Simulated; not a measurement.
# What PBE and r²SCAN cost for Y2In

The system is a crystal of composition Y2In. A relaxation of cell and atoms at the r²SCAN level (6 atoms, 9×9×6 k mesh) took 2.9 min, on 1 thread of an Arm Neoverse V1. Every run below took under five minutes.

Starting cell: 6 atoms, space group P6_3/mmc, edges of 5.370, 5.370 and 6.790 Å, angles of 90°, 90° and 120°, 28.26 Å³ per atom. Relaxations of cell and atoms, run with an electronic-structure code. Settings: no spin polarisation.
- PBE (plane waves to 420 eV with PAW; 12×12×6 mesh): 62 s on 1 thread of an Intel Xeon 6975P-C (Granite Rapids); relaxed volume 28.55 Å³/atom, no gap
- PBEsol (plane waves to 420 eV with PAW; 12×12×6 mesh; also fields on a grid): 3.0 min on 1 thread of an Arm Neoverse V1; relaxed volume 27.25 Å³/atom, no gap
- r²SCAN (plane waves to 500 eV with PAW; 9×9×6 mesh): 2.9 min on 1 thread of an Arm Neoverse V1; relaxed volume 28.43 Å³/atom, no gap

No ratio to PBE is drawn for r²SCAN, since the runs differ in hardware and settings.

The r²SCAN run was launched with `dft run input.yaml --threads 1 --pin off --max-ram 2560MiB --backend cpu --events-out ev --progress --plain --runs-dir out`.

Each time is the wall time of a single run on a host shared with other jobs, which makes it rough. The program was a development build of December 2026, and later builds may differ in speed. Results belong to these settings; their convergence is not shown here.
